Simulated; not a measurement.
# What PBE and CCSD(T) cost for TaHSOF2

TaHSOF2 (SMILES [OH][Ta]([F])([F])=[S]) has 6 atoms, and is taken here as neutral and with spin multiplicity 1. A run at the CCSD(T)/def2-TZVPP level (205 basis functions) needed 3.7 min, on 4 threads of an Arm Neoverse N1. Every run below took under five minutes.

Neighbour distances: Ta–S 2.16 Å, Ta–F 1.87 Å, Ta–O 1.87 Å, O–H 0.96 Å. Single points, run with an electronic-structure code. Settings: core potential. Each one ran with 4 threads of an Arm Neoverse N1.

| Method | Basis | Energy (hartree) | Correlation energy (hartree) | HOMO–LUMO gap (eV) | Dipole (D) | Wall time | Notes |
| --- | --- | --- | --- | --- | --- | --- | --- |
| BLYP-D4 | def2-TZVPP (205 functions) | −731.12718 | – | 4.16 | – | 3.4 s |  |
| PBE | def2-TZVPP (205 functions) | −730.74902 | – | – | – | 3.0 s |  |
| B97M-V | def2-TZVPP (205 functions) | −730.95385 | – | 4.71 | – | 13 s |  |
| r²SCAN-D4 | def2-TZVPP (205 functions) | −731.04016 | – | 4.63 | 2.68 | 7.5 s | also forces |
| HSE06-D4 | def2-TZVPP (205 functions) | −730.70536 | – | 5.44 | – | 4.6 s |  |
| PBE0-D4 | def2-TZVPP (205 functions) | −730.72470 | – | 6.22 | – | 4.0 s |  |
| r²SCANh-D4 | def2-TZVPP (205 functions) | −730.99566 | – | 5.37 | – | 8.0 s |  |
| PBE-QIDH | def2-TZVPP (205 functions) | −730.51115 | – | – | – | 8.0 s | 8 frozen orbitals |
| MP2 | def2-QZVPP (352 functions) | −730.12792 | −1.45089 | – | – | 18 s | 8 frozen orbitals |
| RPA@PBE | def2-TZVPP (205 functions) | −730.50759 | −1.94632 | – | – | 7.5 s | 8 frozen orbitals |
| CCSD(T) | def2-TZVPP (205 functions) | −730.01312 | −1.36069 | – | – | 3.7 min | 8 frozen orbitals |

At the same numerical settings on the same kind of machine, PBE-QIDH/def2-TZVPP took about 2.7 times as long as PBE/def2-TZVPP, RPA@PBE/def2-TZVPP about 2.5 times and CCSD(T)/def2-TZVPP about 76 times. No ratio to PBE/def2-TZVPP is drawn for r²SCAN-D4/def2-TZVPP or MP2/def2-QZVPP, since the runs differ in settings.

The CCSD(T)/def2-TZVPP run was launched with `dft run in.yaml --threads 4 --pin off --events-out ev --progress --plain --max-ram 10444MiB`.

Times are wall-clock times, each measured once on a host shared with other jobs, which makes it rough. The program was a development build of December 2026, and later builds may differ in speed. Unless noted, its times include a search for a lower state from other starts. The results hold for the settings shown, and need not be converged.
